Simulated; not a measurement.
# How long does PBE0 take for Ga12Sb12H32?

Ga12Sb12H32 has 56 atoms, and is taken here as neutral and with spin multiplicity 3, which need not be its ground state. A run at the PBE0-D4/def2-SVP level (856 basis functions) finished in 33 s, on one NVIDIA H100 GPU and 11 threads of an AMD EPYC 7R13 (Zen 3). Every run below took under a minute.

Neighbour distances: Ga–Sb 2.62 to 2.74 Å, Sb–H 1.71 to 1.72 Å, Ga–H 1.57 to 1.59 Å. Single points, run with an electronic-structure code. Settings: def2-SVP (856 functions); unrestricted; no search from other starts; density fitting; core potential. Each run used one NVIDIA H100 GPU and 11 threads of an AMD EPYC 7R13 (Zen 3).
- PBE-D4 (started from an earlier run): 14 s; energy −25994.42499 hartree
- PBE0-D4: 33 s; energy −25995.08148 hartree

No ratio is drawn from the two times, since the runs differ in settings.

The PBE0-D4 run was launched with `dft run in.yaml --threads 11 --pin off --events-out ev --progress --plain --max-ram 174080MiB --backend cuda --devices 0, --max-vram 75GiB`.

Each time is the wall time of a single run on a host shared with other jobs, which makes it rough. The program was a development build of December 2026, and later builds may differ in speed. Results belong to these settings; their convergence is not shown here.
